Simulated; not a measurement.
# Be8Se8 at 3 levels of theory: results, times and hardware

Be8Se8 has 16 atoms, and is taken here as neutral and with spin multiplicity 1. A run at the PBE0-D4/def2-SVP level (328 basis functions) took 41 s, on 4 threads of an Arm Neoverse V2, building on an earlier run. Every run below took under a minute.

Neighbour distances: Se–Se 2.46 Å, Be–Se 2.02 to 2.48 Å, Be–Be 2.07 to 2.34 Å. Single points, run with an electronic-structure code. Settings: def2-SVP (328 functions); no search from other starts; started from an earlier run. Each one ran with 4 threads of an Arm Neoverse V2.

| Method | Energy (hartree) | HOMO–LUMO gap (eV) | Dipole (D) | Wall time | Notes |
| --- | --- | --- | --- | --- | --- |
| PBE-D4 | −19325.55526 | 2.14 | 4.00 | 14 s | also forces |
| r²SCAN-D4 | −19328.54450 | 2.45 | – | 28 s |  |
| PBE0-D4 | −19326.20935 | 3.96 | – | 41 s |  |

No ratio to PBE-D4 is drawn for r²SCAN-D4 or PBE0-D4, since the runs differ in settings.

The PBE0-D4 run was launched with `dft run in.yaml --threads 4 --pin off --events-out ev --progress --plain --max-ram 6963MiB`.

Each time is the wall time of a single run on a host shared with other jobs, which makes it rough. The program was a development build of December 2026, and later builds may differ in speed. Results belong to these settings; their convergence is not shown here.
